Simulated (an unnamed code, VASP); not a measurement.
# LuCrO4: results and run times by method

The system is a crystal of composition LuCrO4. A run at the r²SCAN level (12 atoms, 5×5×5 k mesh) needed 22 min in VASP, with 1 MPI rank on an Intel Xeon (Emerald Rapids).

Starting cell: 12 atoms, space group I4_1/amd, edges of 5.817 Å, angles of 106.1°, 106.1° and 116.4°, 12.49 Å³ per atom. Relaxation of cell and atoms, computed with the unnamed code. Further output: populations. Settings: plane waves to 420 eV with PAW; an 8×8×8 k mesh; spin-polarised; PBEsol. Result: relaxed volume 12.47 Å³/atom, no gap, net moment 2.00 μB.

Another cell: 12 atoms, space group I4_1/amd, edges of 5.849 Å, angles of 106.3°, 106.3° and 116.1°, 12.71 Å³ per atom. Single point with forces, stress and fields on a grid, run with VASP 6.6.1. Settings: plane waves to 660 eV with PAW (Cr_pv, Lu, O); a 5×5×5 k mesh; no spin polarisation. r²SCAN took 22 min with 1 MPI rank on an Intel Xeon (Emerald Rapids). Result: no gap, pressure 7.0 GPa, largest force 2.907 eV/Å.

The forces show that the atoms are well away from equilibrium. The time of r²SCAN includes a first step with PBE, which took 6.8 min.

Each step of the r²SCAN run was launched with `mpirun -np 1 vasp_std > vasp.out`.

Times are wall-clock times, each measured once on a shared host, where other jobs can slow it. Some runs may not have reached the lowest state. Results belong to these settings; their convergence is not shown here.
